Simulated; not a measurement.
# Timings for C2H2F6OTi: revPBE0 and PBE-QIDH

C2H2F6OTi has 12 atoms, and is taken here with a charge of −1 and with spin multiplicity 2. A run at the PBE-QIDH/def2-SVP level (167 basis functions) took 42 s, on 4 threads of an AMD EPYC 7R13 (Zen 3). Every run below took under five minutes.

Neighbour distances include: Ti–F 1.75 Å, Ti–O 1.76 Å, C–F 1.33 to 1.34 Å, C–O 1.38 Å. Single point, computed with an electronic-structure code. Settings: def2-SVP (167 functions); unrestricted. PBE-QIDH (14 frozen orbitals) took 42 s on 4 threads of an AMD EPYC 7R13 (Zen 3). Result: energy −1599.40045 hartree.

Another geometry was used too. Neighbour distances include: Ti–F 1.83 to 1.84 Å, Ti–O 1.85 Å, C–F 1.40 Å, C–O 1.45 Å. The geometry need not be a minimum. Single point with forces, run with an electronic-structure code. Settings: def2-SVPD (251 functions); unrestricted. revPBE0 took 81 s on 4 threads of an AMD EPYC 7R13 (Zen 3). Result: energy −1600.37449 hartree.

The PBE-QIDH/def2-SVP run was launched with `dft run in.yaml --threads 4 --pin off --events-out ev --progress --plain --max-ram 66560MiB --backend cpu`.

Each time is the wall time of a single run on a host shared with other jobs, which makes it rough. The times of the program are those of a development build of December 2026. Unless noted, its times include a search for a lower state from other starts. Results belong to these settings; their convergence is not shown here.
